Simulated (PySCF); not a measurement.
# What PBE and PBE0 cost for C6H14P

C6H14P (SMILES C[P+](C)(C)C1CC1) has 21 atoms, and is taken here with a charge of +1 and with spin multiplicity 1. An NMR calculation at the PBE0/pcSseg-1 level (196 basis functions) finished in 35 s in PySCF, on 1 thread of an Intel Xeon Platinum 8375C (Ice Lake). Every run below took under five minutes.

Neighbour distances: C–P 1.80 to 1.81 Å, C–C 1.49 to 1.51 Å, C–H 1.08 to 1.09 Å. NMR calculations with field gradients, run with PySCF 2.14.0 (with in-house routines). Settings: density fitting.

| Method | Basis | Mean C shielding (ppm) | Mean H shielding (ppm) | HOMO–LUMO gap (eV) | Wall time | Hardware |
| --- | --- | --- | --- | --- | --- | --- |
| PBE | ANO-RCC-VDZP (172 functions) | 178.5 | 30.13 | 7.43 | 83 s | 1 thread, Arm Neoverse V2 |
| PBE0 | pcSseg-1 (196 functions) | 178.1 | 30.09 | 9.89 | 35 s | 1 thread, Intel Xeon Platinum 8375C (Ice Lake) |

No ratio is drawn from the two times, since the runs differ in hardware and settings.

Times are wall-clock times, each measured once on a shared host, where other jobs can slow it. The results hold for the settings shown, and need not be converged.
